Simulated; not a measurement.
# How long does CCSD(T) take for B2H3SCl?

B2H3SCl (SMILES SBBCl) has 7 atoms, and is taken here as neutral and with spin multiplicity 1. A run at the CCSD(T)/def2-TZVPP level (188 basis functions) took 20 s, on 2 threads of an Intel Xeon Platinum 8581C (Emerald Rapids).

Neighbour distances include: B–Cl 1.75 Å, B–S 1.77 Å, B–B 1.67 Å, S–H 1.34 Å. Single points, computed with an electronic-structure code. Each run used 2 threads of an Intel Xeon Platinum 8581C (Emerald Rapids).

| Method | Basis | Energy (hartree) | Correlation energy (hartree) | HOMO–LUMO gap (eV) | Dipole (D) | Wall time | Notes |
| --- | --- | --- | --- | --- | --- | --- | --- |
| BLYP-D4 | def2-TZVPP (188 functions) | −909.95205 | – | 4.04 | – | 1.0 s |  |
| revPBE-D4 | def2-TZVPP (188 functions) | −909.81987 | – | 4.03 | – | 1.0 s |  |
| B97M-V | def2-TZVPP (188 functions) | −909.77915 | – | 4.61 | – | 4.0 s |  |
| r²SCAN-D4 | def2-TZVPP (188 functions) | −909.88201 | – | 4.56 | 1.47 | 2.2 s | also forces |
| HSE06-D4 | def2-TZVPP (188 functions) | −909.59565 | – | 5.46 | – | 1.6 s |  |
| PBE0-D4 | def2-TZVPP (188 functions) | −909.61496 | – | 6.24 | – | 1.4 s |  |
| r²SCANh-D4 | def2-TZVPP (188 functions) | −909.87815 | – | 5.38 | – | 2.3 s |  |
| PBE-QIDH | def2-TZVPP (188 functions) | −909.43149 | – | – | – | 2.7 s | 12 frozen orbitals |
| MP2 | def2-QZVPP (344 functions) | −908.86376 | −0.60656 | – | – | 8.5 s | 12 frozen orbitals |
| RPA@PBE | def2-TZVPP (188 functions) | −909.16621 | −0.98122 | – | – | 2.2 s | 12 frozen orbitals |
| CCSD(T) | def2-TZVPP (188 functions) | −908.87195 | −0.64069 | – | – | 20 s | 12 frozen orbitals |

On like hardware and at like settings, PBE-QIDH/def2-TZVPP took about 2.7 times as long as BLYP-D4/def2-TZVPP, RPA@PBE/def2-TZVPP about 2.2 times and CCSD(T)/def2-TZVPP about 20 times. No ratio to BLYP-D4/def2-TZVPP is drawn for r²SCAN-D4/def2-TZVPP or MP2/def2-QZVPP, since the runs differ in settings.

The CCSD(T)/def2-TZVPP run was launched with `dft run in.yaml --threads 2 --pin off --events-out ev --progress --plain --max-ram 4352MiB`.

Each time is the wall time of a single run on a shared host, where other jobs can slow it. The times of the program are those of a development build of December 2026. Unless noted, its times include a search for a lower state from other starts. Results belong to these settings; their convergence is not shown here.
